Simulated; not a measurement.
The cost of calculations on C2F2N2O2Zr

C2F2N2O2Zr (SMILES O=C=[N][Zr]([F])([F])[N]=C=O) has 9 atoms, and is taken here as neutral and with spin multiplicity 1. A run at the CCSD(T)/def2-SVP level (143 basis functions) finished in 60 s, on 4 threads of an Arm Neoverse V1. Every run below took under five minutes.

Neighbour distances: Zr–F 1.89 Å, Zr–N 2.02 Å, C–O 1.16 Å, C–N 1.20 Å. Single points, run with an electronic-structure code. Settings: core potential. Each one ran with 4 threads of an Arm Neoverse V1.

Method     Basis                       Energy (hartree)  Correlation energy (hartree)  HOMO–LUMO gap (eV)  Dipole (D)  Wall time  Notes
LDA        def2-TZVPP (304 functions)  −579.48407        –                             4.74                –           2.1 s
BLYP-D4    def2-TZVPP (304 functions)  −583.40143        –                             4.76                –           3.8 s
B97M-V     def2-TZVPP (304 functions)  −583.34441        –                             5.34                –           13 s
r²SCAN-D4  def2-TZVPP (304 functions)  −583.24295        –                             5.25                0.52        8.0 s      also forces
HF         def2-TZVPD (348 functions)  −580.33193        –                             –                   0.66        9.5 s      also forces
HSE06-D4   def2-TZVPP (304 functions)  −582.86324        –                             6.16                –           6.5 s
PBE0-D4    def2-TZVPP (304 functions)  −582.88761        –                             6.93                –           6.0 s
ωB97X-V    def2-TZVPP (304 functions)  −583.24317        –                             11.36               –           16 s
B2PLYP     def2-TZVPP (304 functions)  −583.04689        –                             –                   –           12 s       8 frozen orbitals
MP2        def2-TZVPP (304 functions)  −582.29512        −1.95961                      –                   –           7.5 s      8 frozen orbitals
RPA@PBE    def2-TZVPP (304 functions)  −583.10906        −2.91314                      –                   –           12 s       8 frozen orbitals
CCSD(T)    def2-SVP (143 functions)    −581.23824        −1.56903                      –                   –           60 s       8 frozen orbitals

On like hardware and at like settings, B2PLYP/def2-TZVPP took about 5.7 times as long as LDA/def2-TZVPP, MP2/def2-TZVPP about 3.6 times and RPA@PBE/def2-TZVPP about 5.7 times. No ratio to LDA/def2-TZVPP is drawn for r²SCAN-D4/def2-TZVPP or CCSD(T)/def2-SVP, since the runs differ in settings.

The CCSD(T)/def2-SVP run was launched with:
    dft run in.yaml --threads 4 --pin off --events-out ev --progress --plain --max-ram 11315MiB

Each time is the wall time of a single run on a shared host, where other jobs can slow it. The program was a development build of December 2026, and later builds may differ in speed. Unless noted, its times include a search for a lower state from other starts. Results belong to these settings; their convergence is not shown here.
